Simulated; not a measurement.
Timings for CH3NSSi: LDA, CCSD(T) and more

CH3NSSi (SMILES SC1=N[SiH2]1) has 7 atoms, and is taken here as neutral and with spin multiplicity 1. A run at the CCSD(T)/def2-TZVPP level (188 basis functions) took 40 s, on 2 threads of an Arm Neoverse V1. Every run below took under a minute.

Neighbour distances include: C–S 1.72 Å, Si–N 1.78 Å, Si–C 1.78 Å, C–N 1.28 Å. Single points, run with an electronic-structure code. Hardware for each run: 2 threads of an Arm Neoverse V1.

Method     Basis                       Energy (hartree)  Correlation energy (hartree)  HOMO–LUMO gap (eV)  Dipole (D)  Wall time  Notes
LDA        def2-TZVPP (188 functions)  −779.02219        –                             3.96                –           1.2 s
BLYP-D4    def2-TZVPP (188 functions)  −782.33878        –                             4.06                –           2.1 s
B97M-V     def2-TZVPP (188 functions)  −782.17298        –                             4.63                –           8.0 s
r²SCAN-D4  def2-TZVPP (188 functions)  −782.25038        –                             4.43                1.05        5.0 s      also forces
BHLYP-D4   def2-TZVPP (188 functions)  −782.29758        –                             8.11                –           2.8 s
HSE06-D4   def2-TZVPP (188 functions)  −781.96816        –                             5.42                –           3.0 s
PBE0-D4    def2-TZVPP (188 functions)  −781.98703        –                             6.19                –           2.9 s
B2PLYP     def2-TZVPP (188 functions)  −782.03127        –                             –                   –           4.9 s      12 frozen orbitals
MP2        def2-QZVPP (344 functions)  −781.24682        −0.69253                      –                   –           15 s       12 frozen orbitals
RPA@PBE    def2-TZVPP (188 functions)  −781.54514        −1.07013                      –                   –           4.6 s      12 frozen orbitals
CCSD(T)    def2-TZVPP (188 functions)  −781.24107        −0.71140                      –                   –           40 s       12 frozen orbitals

At the same numerical settings on the same kind of machine, B2PLYP/def2-TZVPP took about 3.9 times as long as LDA/def2-TZVPP, RPA@PBE/def2-TZVPP about 3.7 times and CCSD(T)/def2-TZVPP about 32 times. No ratio to LDA/def2-TZVPP is drawn for r²SCAN-D4/def2-TZVPP or MP2/def2-QZVPP, since the runs differ in settings.

The CCSD(T)/def2-TZVPP run was launched with:
    dft run in.yaml --threads 2 --pin off --events-out ev --progress --plain --max-ram 4352MiB

Times are wall-clock times, each measured once on a shared host, where other jobs can slow it. The times of the program are those of a development build of December 2026. Unless noted, its times include a search for a lower state from other starts. Results belong to these settings; their convergence is not shown here.
